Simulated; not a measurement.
# C2H4AlP: results and run times by method

C2H4AlP (SMILES [AlH2][C]1=PC1) has 8 atoms, and is taken here as neutral and with spin multiplicity 1. A run at the r²SCAN-D4/def2-SVP level (84 basis functions) finished in 1.9 s, on 2 threads of an Intel Xeon at 2.5 GHz (Skylake/Cascade Lake).

Neighbour distances include: C–P 1.69 to 1.85 Å, Al–C 1.95 Å, C–C 1.51 Å, Al–H 1.55 Å. Single points, run with an electronic-structure code. Each one ran with 2 threads of an Intel Xeon at 2.5 GHz (Skylake/Cascade Lake).

| Method | Basis | Energy (hartree) | HOMO–LUMO gap (eV) | Wall time | Notes |
| --- | --- | --- | --- | --- | --- |
| r²SCAN-D4 | def2-SVP (84 functions) | −661.97416 | 3.02 | 1.9 s | no search from other starts |
| HF | STO-3G (32 functions) | −652.96327 | – | 0.33 s |  |

No cost ratio is given, since the runs differ in settings.

The r²SCAN-D4/def2-SVP run was launched with `dft run input.yaml --threads 2 --pin off --max-ram 4350MiB --events-out events.jsonl --progress --plain --runs-dir runs`.

Times are wall-clock times, each measured once on a host shared with other jobs, which makes it rough. The times of the program are those of a development build of December 2026. Unless noted, its times include a search for a lower state from other starts. Results belong to these settings; their convergence is not shown here.
